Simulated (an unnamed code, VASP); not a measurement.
# The cost of calculations on AuIn2

The system is a crystal of composition AuIn2. A run at the PBE0 level (3 atoms, 4×4×4 k mesh) needed 7.2 s in the unnamed code, on 2 threads of an AMD EPYC 9R45 (Zen 5).

Cell: 3 atoms, space group Fm-3m, edges of 4.598 Å, angles of 60°, 22.91 Å³ per atom. Single points with forces and stress, run with the unnamed code. Settings: a 4×4×4 k mesh; no spin polarisation.

| Method | Basis | Gap (eV) | Pressure (GPa) | Wall time | Hardware | Notes |
| --- | --- | --- | --- | --- | --- | --- |
| PBE | PAW, 420 eV | none | 5.7 | 0.81 s | 1 thread, Intel Xeon 6975P-C (Granite Rapids) |  |
| r²SCAN | PAW, 500 eV | none | 2.7 | 9.8 s | 2 threads, Intel Xeon Platinum 8259CL (Cascade Lake) | also bands on a path |
| HF | PAW, 420 eV | none | 9.3 | 19 s | 2 threads, Intel Xeon Platinum 8488C (Sapphire Rapids) |  |
| PBE0 | PAW, 420 eV | none | 3.0 | 7.2 s | 2 threads, AMD EPYC 9R45 (Zen 5) |  |
| r²SCAN0 | PAW, 500 eV | none | 1.4 | 12 s | 2 threads, AMD EPYC 9R45 (Zen 5) | also fields on a grid |
| r²SCANh | PAW, 500 eV | none | 2.1 | 11 s | 2 threads, AMD EPYC 9R45 (Zen 5) | also fields on a grid |

No ratio to PBE is drawn for the higher levels, since the runs differ in hardware and settings.

The starting cell is the same as above. Relaxations of cell and atoms, computed with VASP 6.6.1. Settings: plane waves to 600 eV with PAW (Au, In_d); a 10×10×10 k mesh; no spin polarisation. Each one ran with 1 MPI rank on an Intel Xeon 6975P-C (Granite Rapids).

| Method | Relaxed volume (Å³/atom) | Gap (eV) |
| --- | --- | --- |
| LDA | 22.53 | none |
| r²SCAN | 23.62 | none |

The cell relaxes to 23.62 Å³ per atom with r²SCAN, against 22.53 with LDA.

The PBE0 run was launched with `dft run input.yaml --threads 2 --pin off --max-ram 5632MiB --backend cpu --events-out ev --progress --plain --runs-dir out`.

Each time is the wall time of a single run on a shared host, where other jobs can slow it. The times of the unnamed code are those of a development build of December 2026. The results hold for the settings shown, and need not be converged.
